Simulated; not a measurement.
PN3H6: results and run times by method

PN3H6 (SMILES NNPN) has 10 atoms, and is taken here as neutral and with spin multiplicity 1. A run at the CCSD(T)/def2-SVP level (90 basis functions) needed 8.4 s, on 1 thread of an AMD EPYC (Zen 3). Every run below took under ten seconds.

Neighbour distances: P–N 1.71 to 1.72 Å, N–N 1.39 Å, P–H 1.42 Å, N–H 1.01 to 1.02 Å. Single points, computed with an electronic-structure code. Each one ran with 1 thread of an AMD EPYC (Zen 3).

Method   Basis                       Energy (hartree)  Correlation energy (hartree)  Wall time  Notes
MP2      def2-TZVPP (219 functions)  −508.43330        −0.79593                      7.8 s      8 frozen orbitals
CCSD(T)  def2-SVP (90 functions)     −508.00260        −0.69305                      8.4 s      8 frozen orbitals

No cost ratio is given, since the runs differ in settings.

Another geometry was used too. Neighbour distances: P–N 1.69 to 1.76 Å, N–N 1.42 Å, P–H 1.42 Å, N–H 1.01 to 1.02 Å. Single point, run with an electronic-structure code. Settings: def2-SVP (90 functions); no search from other starts. r²SCAN-D4 took 4.2 s on 1 thread of an AMD EPYC (Zen 3). Result: energy −508.81896 hartree.

The CCSD(T)/def2-SVP run was launched with:
    dft run input.yaml --threads 1 --pin off --max-ram 2610MiB --events-out events.jsonl --progress --plain --runs-dir runs

Each time is the wall time of a single run on a shared host, where other jobs can slow it. The program was a development build of December 2026, and later builds may differ in speed. Unless noted, its times include a search for a lower state from other starts. The results hold for the settings shown, and need not be converged.
